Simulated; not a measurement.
# How long does CCSD(T) take for GeH4SO?

GeH4SO has 7 atoms, and is taken here as neutral and with spin multiplicity 1. A run at the CCSD(T)/def2-TZVPP level (177 basis functions) needed 61 s, on 2 threads of an Arm Neoverse V1.

Neighbour distances include: Ge–S 2.28 Å, Ge–O 2.28 Å, Ge–H 1.59 Å, S–H 1.34 Å. Single points, run with an electronic-structure code. Settings: def2-TZVPP (177 functions). Each run used 2 threads of an Arm Neoverse V1.
- PBE-D4: 2.0 s; energy −2552.33037 hartree
- r²SCAN-D4: 4.5 s; energy −2552.81742 hartree
- B3LYP-D4: 3.1 s; energy −2552.97110 hartree
- PBE0-D4: 3.3 s; energy −2552.41262 hartree, HOMO–LUMO gap 5.37 eV
- ωB97M-V: 10 s; energy −2552.72372 hartree
- CCSD(T) (15 frozen orbitals): 61 s; energy −2550.88910 hartree, correlation energy −0.73897 hartree

With matching settings and hardware, r²SCAN-D4 took about 2.2 times as long as PBE-D4, ωB97M-V about 5.0 times and CCSD(T) about 30 times.

The CCSD(T) run was launched with `dft run in.yaml --threads 2 --pin off --events-out ev --progress --plain --max-ram 4352MiB`.

Times are wall-clock times, each measured once on a host shared with other jobs, which makes it rough. The program was a development build of December 2026, and later builds may differ in speed. Unless noted, its times include a search for a lower state from other starts. The results hold for the settings shown, and need not be converged.
